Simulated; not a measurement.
NbS2: results and run times by method

NbS2 has 3 atoms, and is taken here with a charge of +1 and with spin multiplicity 3, which need not be its ground state. A run at the CCSD(T)/def2-TZVPP level (140 basis functions) took 20 s, on 4 threads of an Intel Xeon Platinum 8488C (Sapphire Rapids), building on an earlier run.

Neighbour distances: Nb–S 2.28 Å, S–S 2.05 Å. Single points, computed with an electronic-structure code. Settings: unrestricted; core potential; started from an earlier run. Each run used 4 threads of an Intel Xeon Platinum 8488C (Sapphire Rapids).

Method     Basis                       Energy (hartree)  Correlation energy (hartree)  Wall time  Notes
LDA        def2-TZVP (114 functions)   −850.26818        –                             1.4 s      no search from other starts
PBE-D4     def2-TZVP (114 functions)   −852.81101        –                             1.6 s      no search from other starts
r²SCAN-D4  def2-TZVP (114 functions)   −853.09634        –                             3.4 s      no search from other starts
HF         def2-TZVP (114 functions)   −851.24709        –                             2.0 s      no search from other starts
HSE06-D4   def2-TZVP (114 functions)   −852.81745        –                             3.6 s      no search from other starts
PBE0-D4    def2-TZVP (114 functions)   −852.83211        –                             9.5 s
ωB97X-V    def2-TZVP (114 functions)   −852.93358        –                             16 s       no search from other starts
MP2        def2-TZVP (114 functions)   −851.84923        −0.60213                      1.6 s      10 frozen orbitals; no search from other starts
RPA@PBE    def2-TZVP (114 functions)   −852.18271        −1.01194                      2.5 s      10 frozen orbitals; no search from other starts
CCSD(T)    def2-TZVPP (140 functions)  −851.99841        −0.74880                      20 s       10 frozen orbitals; no search from other starts

No ratio to PBE-D4/def2-TZVP is drawn for the higher levels, because of different settings or a start from an earlier run. ⟨S²⟩ of the unrestricted determinant reaches 2.91, against 2.00 for a pure spin state. The T1 diagnostic reaches 0.058, so coupled cluster is less dependable here than usual.

The CCSD(T)/def2-TZVPP run was launched with:
    dft run in.yaml --threads 4 --pin off --events-out ev --progress --plain --max-ram 3916MiB

Each time is the wall time of a single run on a host shared with other jobs, which makes it rough. The times of the program are those of a development build of December 2026. Unless noted, its times include a search for a lower state from other starts. The results hold for the settings shown, and need not be converged.
